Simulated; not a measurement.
# Timings for Ca2CdPb: PBE and r²SCAN

The system is a crystal of composition Ca2CdPb. A relaxation of cell and atoms at the r²SCAN level (4 atoms, 8×8×8 k mesh) needed 49 s, on 1 thread of an Arm Neoverse V1.

Starting cell: 4 atoms, space group Fm-3m, edges of 5.475 Å, angles of 60°, 29.02 Å³ per atom. Relaxations of cell and atoms, computed with an electronic-structure code. Settings: an 8×8×8 k mesh; no spin polarisation.
- PBE (plane waves to 420 eV with PAW): 17 s on 1 thread of an Intel Xeon Platinum 8259CL (Cascade Lake); relaxed volume 29.41 Å³/atom, gap 0.14 eV
- r²SCAN (plane waves to 500 eV with PAW): 49 s on 1 thread of an Arm Neoverse V1; relaxed volume 28.77 Å³/atom, gap 0.07 eV

No cost ratio is given, since the runs differ in hardware and settings.

The r²SCAN run was launched with `dft run input.yaml --threads 1 --pin off --max-ram 2560MiB --backend cpu --events-out ev --progress --plain --runs-dir out`.

Times are wall-clock times, each measured once on a host shared with other jobs, which makes it rough. The program was a development build of December 2026, and later builds may differ in speed. Gaps are read on the k mesh, which can miss the band edges. Results belong to these settings; their convergence is not shown here.
